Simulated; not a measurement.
# What HF and r²SCAN cost for MgZnSiO

MgZnSiO has 4 atoms, and is taken here as neutral and with spin multiplicity 3, which need not be its ground state. A run at the r²SCAN-D4/def2-SVP level (81 basis functions) took 9.0 s, on 1 thread of an Arm Neoverse V1. Every run below took under a minute.

Neighbour distances include: Mg–Zn 2.72 Å, Zn–O 2.23 Å, Mg–Si 2.81 Å, Si–O 1.61 Å. Single points, run with an electronic-structure code. Settings: unrestricted. Each one ran with 1 thread of an Arm Neoverse V1.

| Method | Basis | Energy (hartree) | Wall time | Notes |
| --- | --- | --- | --- | --- |
| r²SCAN-D4 | def2-SVP (81 functions) | −2343.58963 | 9.0 s | no search from other starts |
| HF | STO-3G (41 functions) | −2313.96649 | 17 s |  |

No cost ratio is given, since the runs differ in settings. ⟨S²⟩ of the unrestricted determinant reaches 3.89, against 2.00 for a pure spin state.

The r²SCAN-D4/def2-SVP run was launched with `dft run input.yaml --threads 1 --pin off --max-ram 2610MiB --events-out events.jsonl --progress --plain --runs-dir runs`.

Each time is the wall time of a single run on a host shared with other jobs, which makes it rough. The program was a development build of December 2026, and later builds may differ in speed. Unless noted, its times include a search for a lower state from other starts. The results hold for the settings shown, and need not be converged.
